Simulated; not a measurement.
# CH6O3Sn at 2 levels of theory: results, times and hardware

CH6O3Sn (SMILES O[C](O)(O)[SnH3]) has 11 atoms, and is taken here as neutral and with spin multiplicity 1. A run at the r²SCAN-D4/def2-SVP level (112 basis functions) finished in 2.0 s, on 2 threads of an Arm Neoverse V2. Every run below took under ten seconds.

Neighbour distances: Sn–C 2.19 Å, C–O 1.39 Å, Sn–H 1.66 Å, O–H 0.97 Å. Single points, computed with an electronic-structure code. Each run used 2 threads of an Arm Neoverse V2.
- r²SCAN-D4 (def2-SVP, 112 functions; no search from other starts; core potential): 2.0 s; energy −481.37179 hartree, HOMO–LUMO gap 6.77 eV
- HF (STO-3G, 53 functions): 0.40 s; energy −6225.70470 hartree

No cost ratio is given, since the runs differ in settings.

The r²SCAN-D4/def2-SVP run was launched with `dft run input.yaml --threads 2 --pin off --max-ram 5220MiB --events-out events.jsonl --progress --plain --runs-dir runs`.

Times are wall-clock times, each measured once on a shared host, where other jobs can slow it. The times of the program are those of a development build of December 2026. Unless noted, its times include a search for a lower state from other starts. Results belong to these settings; their convergence is not shown here.
